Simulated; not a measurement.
# How long does RPA@HF take for C5Ge2?

C5Ge2 has 7 atoms, and is taken here with a charge of +1 and with spin multiplicity 2. A run at the RPA@HF/def2-mTZVPP level (167 basis functions) finished in 10 s, on 4 threads of an Arm Neoverse V1. Every run below took under a minute.

Neighbour distances: Ge–Ge 2.82 Å, Ge–C 1.82 Å, C–C 1.29 to 1.32 Å. Single points, computed with an electronic-structure code. Settings: unrestricted; no search from other starts. Each run used 4 threads of an Arm Neoverse V1.

| Method | Basis | Energy (hartree) | Correlation energy (hartree) | Wall time | Notes |
| --- | --- | --- | --- | --- | --- |
| PBE-D4 | def2-TZVP (251 functions) | −4343.23984 | – | 7.5 s | started from an earlier run |
| PBE0-D4 | def2-TZVP (251 functions) | −4343.31597 | – | 37 s |  |
| ωB97M-V | def2-TZVP (251 functions) | −4343.77491 | – | 45 s | started from an earlier run |
| RPA@HF | def2-mTZVPP (167 functions) | −4340.52825 | −0.95295 | 10 s | 23 frozen orbitals |

No ratio to PBE-D4/def2-TZVP is drawn for PBE0-D4/def2-TZVP, ωB97M-V/def2-TZVP or RPA@HF/def2-mTZVPP, because of different settings or a start from an earlier run. ⟨S²⟩ of the unrestricted determinant reaches 3.44, against 0.75 for a pure spin state.

The RPA@HF/def2-mTZVPP run was launched with `dft run in.yaml --threads 4 --pin off --events-out ev --progress --plain --max-ram 4787MiB`.

Times are wall-clock times, each measured once on a shared host, where other jobs can slow it. The program was a development build of December 2026, and later builds may differ in speed. The results hold for the settings shown, and need not be converged.
